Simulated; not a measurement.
Timings for Si63Te: r²SCAN and HSE06

The system is a supercell of composition Si63Te with a charge of −1 per cell. A run at the HSE06 level (64 atoms, 1×1×1 shifted k mesh) took 71 s, on one NVIDIA H100 GPU and 2 threads of an AMD EPYC 7R13 (Zen 3). Every run below took under five minutes.

Cell: 64 atoms, edges of 10.866 Å, angles of 90°, 20.04 Å³ per atom. Single points with forces, populations, fields on a grid and analysis of states, run with an electronic-structure code. Settings: a 1×1×1 shifted k mesh; spin-polarised; symmetry off. Hardware for each run: one NVIDIA H100 GPU and 2 threads of an AMD EPYC 7R13 (Zen 3).

Method  Basis        Gap (eV)  Largest force (eV/Å)  Net moment (μB)  Wall time
r²SCAN  PAW, 500 eV  0.07      0.079                 0.98             20 s
HSE06   PAW, 420 eV  –         0.137                 –                71 s

No cost ratio is given, since the runs differ in settings. At one k point in this cell, the results of HSE06 may be off.

The HSE06 run was launched with:
    dft run in.yaml --threads 2 --pin off --max-ram 20900MiB --runs-dir r --events-out ev --progress --plain --backend cuda --devices 0, --max-vram 18GiB

Times are wall-clock times, each measured once on a shared host, where other jobs can slow it. Other jobs may have used the GPU too. The program was a development build of December 2026, and later builds may differ in speed. With spin, its times can include a search for a lower state. Gaps lie between the cell's highest filled and lowest empty level on the k mesh. Results belong to these settings; their convergence is not shown here.
